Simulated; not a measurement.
What PBE and HSE06 cost for MoSi2N4

The system is a sheet of composition MoSi2N4. A run at the HSE06 level (7 atoms, 12×12×1 k mesh) needed 2.9 min, on 2 threads of an Intel Xeon Platinum 8259CL (Cascade Lake). Every run below took under five minutes.

Cell: 7 atoms, edges of 2.894, 2.894 and 22.988 Å, angles of 90°, 90° and 120°. Single points with fields on a grid, computed with an electronic-structure code. Settings: no spin polarisation. Hardware for each run: 2 threads of an Intel Xeon Platinum 8259CL (Cascade Lake).

Method  Basis                         k mesh   Gap (eV)  Largest force (eV/Å)  Wall time  Notes
PBE     PAW (an earlier set), 420 eV  18×18×1  1.78      0.128                 17 s       also forces
r²SCAN  PAW (an earlier set), 500 eV  18×18×1  1.86      0.283                 28 s       also forces
HSE06   PAW (an earlier set), 420 eV  12×12×1  2.34      –                     2.9 min
PBE0    PAW (an earlier set), 420 eV  12×12×1  3.01      –                     2.5 min

No ratio to PBE is drawn for r²SCAN, HSE06 or PBE0, since the runs differ in settings.

Another structure of this composition, at the start: 7 atoms, edges of 2.910, 2.910 and 21.000 Å, angles of 90°, 90° and 120°. Relaxations of the atoms and part of the cell, computed with an electronic-structure code. Further output: fields on a grid. Settings: an 18×18×1 k mesh; no spin polarisation.

Method        Basis                         Gap (eV)  Wall time  Hardware
PBE           PAW (an earlier set), 420 eV  1.73      85 s       2 threads, Intel Xeon Platinum 8559C (Emerald Rapids)
r²SCAN+rVV10  PAW (an earlier set), 500 eV  1.90      1.9 min    4 threads, Intel Xeon 6975P-C (Granite Rapids)

No cost ratio is given, since the runs differ in hardware and settings.

The HSE06 run was launched with:
    dft run input.yaml --threads 2 --pin off --max-ram 5120MiB --backend cpu --events-out ev --progress --plain --runs-dir out

Each time is the wall time of a single run on a shared host, where other jobs can slow it. The program was a development build of December 2026, and later builds may differ in speed. Gaps are read on the k mesh, which can miss the band edges. The results hold for the settings shown, and need not be converged.
